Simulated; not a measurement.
# TiSi4: results and run times by method

TiSi4 has 5 atoms, and is taken here as neutral and with spin multiplicity 3, which need not be its ground state. A run at the B2PLYP/def2-TZVP level (193 basis functions) took 40 s, on 4 threads of an Arm Neoverse V2, building on an earlier run. Every run below took under five minutes.

Neighbour distances: Ti–Si 2.42 to 2.60 Å, Si–Si 2.32 to 2.74 Å. Single points, run with an electronic-structure code. Settings: unrestricted; no search from other starts. Hardware for each run: 4 threads of an Arm Neoverse V2.

| Method | Basis | Energy (hartree) | Wall time | Notes |
| --- | --- | --- | --- | --- |
| PBE-D4 | def2-TZVP (193 functions) | −2006.59910 | 16 s | started from an earlier run |
| r²SCAN-D4 | def2-TZVP (193 functions) | −2007.23788 | 47 s | started from an earlier run |
| HF | 6-31G (79 functions) | −2003.75098 | 4.2 s |  |
| B3LYP-D4 | 6-31G (79 functions) | −2007.19131 | 6.5 s |  |
| PBE0-D4 | def2-TZVP (193 functions) | −2006.68903 | 32 s | started from an earlier run |
| ωB97M-V | def2-TZVP (193 functions) | −2007.20811 | 1.9 min | started from an earlier run |
| B2PLYP | def2-TZVP (193 functions) | −2006.68423 | 40 s | 25 frozen orbitals; started from an earlier run |

With matching settings and hardware, B3LYP-D4/6-31G took about 1.5 times as long as HF/6-31G. No ratio to HF/6-31G is drawn for PBE0-D4/def2-TZVP, ωB97M-V/def2-TZVP or B2PLYP/def2-TZVP, since the runs differ in settings. ⟨S²⟩ of the unrestricted determinant reaches 2.85, against 2.00 for a pure spin state.

The B2PLYP/def2-TZVP run was launched with `dft run in.yaml --threads 4 --pin off --events-out ev --progress --plain --max-ram 4787MiB`.

Times are wall-clock times, each measured once on a host shared with other jobs, which makes it rough. The program was a development build of December 2026, and later builds may differ in speed. Results belong to these settings; their convergence is not shown here.
